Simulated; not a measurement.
# MoO3 at 8 levels of theory: results, times and hardware

MoO3 has 4 atoms, and is taken here with a charge of −1 and with spin multiplicity 2. A run at the CCSD(T)/def2-TZVPD level (160 basis functions) needed 5.4 min, on 4 threads of an Arm Neoverse V2, building on an earlier run. Every run below took under ten minutes.

Neighbour distances: Mo–O 1.74 Å. Single points, run with an electronic-structure code. Settings: def2-TZVPD (160 functions); unrestricted; no search from other starts; core potential; started from an earlier run. Each run used 4 threads of an Arm Neoverse V2.

| Method | Energy (hartree) | Correlation energy (hartree) | Wall time | Notes |
| --- | --- | --- | --- | --- |
| PBE-D4 | −294.00185 | – | 1.9 s |  |
| revPBE-D4 | −294.19309 | – | 1.7 s |  |
| r²SCAN-D4 | −294.11403 | – | 4.0 s |  |
| r²SCAN0-D4 | −293.98822 | – | 4.1 s |  |
| r²SCANh-D4 | −294.06284 | – | 4.0 s |  |
| ωB97M-V | −294.00140 | – | 6.5 s |  |
| RPA@PBE | −293.94554 | −1.72827 | 3.0 s | 3 frozen orbitals |
| CCSD(T) | −293.53737 | −1.23467 | 5.4 min | 3 frozen orbitals |

No ratio to PBE-D4 is drawn for the higher levels, because of different settings or a start from an earlier run. ⟨S²⟩ of the unrestricted determinant reaches 0.96, against 0.75 for a pure spin state.

The CCSD(T) run was launched with `dft run in.yaml --threads 4 --pin off --events-out ev --progress --plain --max-ram 3916MiB`.

Each time is the wall time of a single run on a host shared with other jobs, which makes it rough. The program was a development build of December 2026, and later builds may differ in speed. The results hold for the settings shown, and need not be converged.
